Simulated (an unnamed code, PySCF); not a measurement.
C5H8OS: results and run times by method

C5H8OS (SMILES O=C1CCCSC1) has 15 atoms, and is taken here as neutral and with spin multiplicity 1. A run at the CCSD(T)/def2-TZVPP level (340 basis functions) needed 15 s in the unnamed code, on one NVIDIA H100 GPU and 2 threads of an AMD EPYC 7R13 (Zen 3).

Neighbour distances: C–S 1.80 to 1.81 Å, C–O 1.21 Å, C–C 1.51 to 1.53 Å, C–H 1.09 to 1.10 Å. Single points, computed with the unnamed code. Each one ran with one NVIDIA H100 GPU and 2 threads of an AMD EPYC 7R13 (Zen 3).

Method        Basis                       Energy (hartree)  Correlation energy (hartree)  HOMO–LUMO gap (eV)  Dipole (D)  Wall time  Notes
LDA           def2-TZVPP (340 functions)  −665.16217        –                             3.17                –           4.1 s
revPBE-D4     def2-TZVPP (340 functions)  −668.77462        –                             3.34                –           2.8 s
B97M-V        def2-TZVPP (340 functions)  −668.76740        –                             4.02                –           6.5 s
r²SCAN-D4     def2-TZVPP (340 functions)  −668.70453        –                             3.77                3.43        4.7 s      also forces
CAM-B3LYP-D4  def2-TZVPP (340 functions)  −668.76775        –                             8.27                –           6.0 s
HSE06-D4      def2-TZVPP (340 functions)  −668.41811        –                             4.92                –           5.5 s
PBE0-D4       def2-TZVPP (340 functions)  −668.44139        –                             5.71                –           4.3 s
B2PLYP        def2-TZVPP (340 functions)  −668.52532        –                             –                   –           5.5 s      11 frozen orbitals
MP2           def2-QZVPP (652 functions)  −667.85253        −1.32074                      –                   –           8.0 s      11 frozen orbitals
RPA@PBE       def2-TZVPP (340 functions)  −668.43070        −1.99907                      –                   –           3.2 s      11 frozen orbitals
CCSD(T)       def2-TZVPP (340 functions)  −667.85140        −1.34289                      –                   –           15 s       11 frozen orbitals

No ratio to LDA/def2-TZVPP is drawn for the higher levels, because of different settings or a GPU on a shared host.

Another geometry was used too. Neighbour distances: C–S 1.82 to 1.83 Å, C–O 1.20 Å, C–C 1.51 to 1.53 Å, C–H 1.09 Å. Single points, computed with PySCF 2.14.0. Settings: 6-31G* (118 functions).

Method  Energy (hartree)  HOMO–LUMO gap (eV)  Dipole (D)  Notes
PBE     −668.22074        3.38                3.24
r²SCAN  −668.55232        3.83                3.40
B3LYP   −668.75077        5.39                3.35
B2PLYP  −668.28855        –                   –           11 frozen orbitals

The CCSD(T)/def2-TZVPP run was launched with:
    dft run in.yaml --threads 2 --pin off --events-out ev --progress --plain --max-ram 22528MiB --backend cuda --devices 0, --max-vram 18GiB

Each time is the wall time of a single run on a shared host, where other jobs can slow it. Other jobs may have used the GPU too. The times of the unnamed code are those of a development build of December 2026. Unless noted, its times include a search for a lower state from other starts. The results hold for the settings shown, and need not be converged.
